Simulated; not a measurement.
# CH7BFGeN: results and run times by method

CH7BFGeN (SMILES C[N]([GeH3])BF) has 12 atoms, and is taken here as neutral and with spin multiplicity 1. A run at the CCSD(T)/def2-TZVPP level (270 basis functions) took 3.3 min, on 4 threads of an Intel Xeon Platinum 8488C (Sapphire Rapids). Every run below took under five minutes.

Neighbour distances include: Ge–N 1.86 Å, B–F 1.34 Å, C–N 1.45 Å, B–N 1.39 Å. Single points, run with an electronic-structure code. Hardware for each run: 4 threads of an Intel Xeon Platinum 8488C (Sapphire Rapids).

| Method | Basis | Energy (hartree) | Correlation energy (hartree) | HOMO–LUMO gap (eV) | Dipole (D) | Wall time | Notes |
| --- | --- | --- | --- | --- | --- | --- | --- |
| LDA | def2-TZVPP (270 functions) | −2294.01770 | – | 5.90 | – | 1.1 s |  |
| revPBE-D4 | def2-TZVPP (270 functions) | −2298.73513 | – | 6.12 | – | 1.9 s |  |
| B97M-V | def2-TZVPP (270 functions) | −2298.53028 | – | 6.56 | – | 6.0 s |  |
| r²SCAN-D4 | def2-TZVPP (270 functions) | −2298.82600 | – | 6.67 | 2.12 | 3.8 s | also forces |
| HF | aug-pcseg-2 (404 functions) | −2296.07490 | – | – | 2.11 | 7.5 s | density fitting; also forces |
| BHLYP-D4 | def2-TZVPP (270 functions) | −2298.83592 | – | 10.16 | – | 2.7 s |  |
| HSE06-D4 | def2-TZVPP (270 functions) | −2298.43384 | – | 7.40 | – | 2.8 s |  |
| PBE0-D4 | def2-TZVPP (270 functions) | −2298.44540 | – | 8.18 | – | 4.0 s |  |
| B2PLYP | def2-TZVPP (270 functions) | −2298.41982 | – | – | – | 7.5 s | 13 frozen orbitals |
| MP2 | def2-QZVPP (527 functions) | −2297.44261 | −1.31647 | – | – | 30 s | 13 frozen orbitals |
| RPA@PBE | def2-TZVPP (270 functions) | −2297.60672 | −1.60749 | – | – | 7.0 s | 13 frozen orbitals |
| CCSD(T) | def2-TZVPP (270 functions) | −2297.14217 | −1.06856 | – | – | 3.3 min | 13 frozen orbitals |

At the same numerical settings on the same kind of machine, B2PLYP/def2-TZVPP took about 6.5 times as long as LDA/def2-TZVPP, RPA@PBE/def2-TZVPP about 6.1 times and CCSD(T)/def2-TZVPP about 170 times. No ratio to LDA/def2-TZVPP is drawn for r²SCAN-D4/def2-TZVPP or MP2/def2-QZVPP, since the runs differ in settings.

The CCSD(T)/def2-TZVPP run was launched with `dft run in.yaml --threads 4 --pin off --events-out ev --progress --plain --max-ram 10444MiB`.

Each time is the wall time of a single run on a host shared with other jobs, which makes it rough. The times of the program are those of a development build of December 2026. Unless noted, its times include a search for a lower state from other starts. Results belong to these settings; their convergence is not shown here.
